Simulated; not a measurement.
# C6H18AlP: results and run times by method

C6H18AlP (SMILES CC[P+]([AlH3-])(CC)CC) has 26 atoms, and is taken here as neutral and with spin multiplicity 1. A run at the CCSD(T)/def2-TZVPP level (522 basis functions) needed 56 s, on one NVIDIA H100 GPU and 4 threads of an AMD EPYC 7R13 (Zen 3). Every run below took under a minute.

Neighbour distances include: Al–P 2.45 Å, C–P 1.83 Å, C–C 1.52 Å, Al–H 1.61 Å. Single points, computed with an electronic-structure code. Each run used one NVIDIA H100 GPU and 4 threads of an AMD EPYC 7R13 (Zen 3).

| Method | Basis | Energy (hartree) | Correlation energy (hartree) | HOMO–LUMO gap (eV) | Dipole (D) | Wall time | Notes |
| --- | --- | --- | --- | --- | --- | --- | --- |
| LDA | def2-TZVPP (522 functions) | −818.74827 | – | 5.59 | – | 2.9 s |  |
| BLYP-D4 | def2-TZVPP (522 functions) | −823.25634 | – | 5.78 | – | 3.2 s |  |
| B97M-V | def2-TZVPP (522 functions) | −823.25300 | – | 6.24 | – | 3.7 s |  |
| r²SCAN-D4 | def2-TZVPP (522 functions) | −823.17569 | – | 6.31 | 5.91 | 3.3 s | also forces |
| BHLYP-D4 | def2-TZVPP (522 functions) | −823.24564 | – | 9.84 | – | 3.1 s |  |
| HSE06-D4 | def2-TZVPP (522 functions) | −822.82140 | – | 7.04 | – | 3.4 s |  |
| PBE0-D4 | def2-TZVPP (522 functions) | −822.85230 | – | 7.82 | – | 2.5 s |  |
| B2PLYP | def2-TZVPP (522 functions) | −822.88918 | – | – | – | 4.4 s | 16 frozen orbitals |
| MP2 | def2-QZVPP (1022 functions) | −821.90087 | −1.41195 | – | – | 9.1 s | 16 frozen orbitals |
| RPA@PBE | def2-TZVPP (522 functions) | −822.68593 | −2.31694 | – | – | 5.0 s | 16 frozen orbitals |
| CCSD(T) | def2-TZVPP (522 functions) | −821.94871 | −1.48846 | – | – | 56 s | 16 frozen orbitals |

No ratio to LDA/def2-TZVPP is drawn for the higher levels, because of different settings or a GPU on a shared host.

The CCSD(T)/def2-TZVPP run was launched with `dft run in.yaml --threads 4 --pin off --events-out ev --progress --plain --max-ram 46080MiB --backend cuda --devices 0, --max-vram 37GiB`.

Times are wall-clock times, each measured once on a shared host, where other jobs can slow it. Other jobs may have used the GPU too. The program was a development build of December 2026, and later builds may differ in speed. Unless noted, its times include a search for a lower state from other starts. The results hold for the settings shown, and need not be converged.
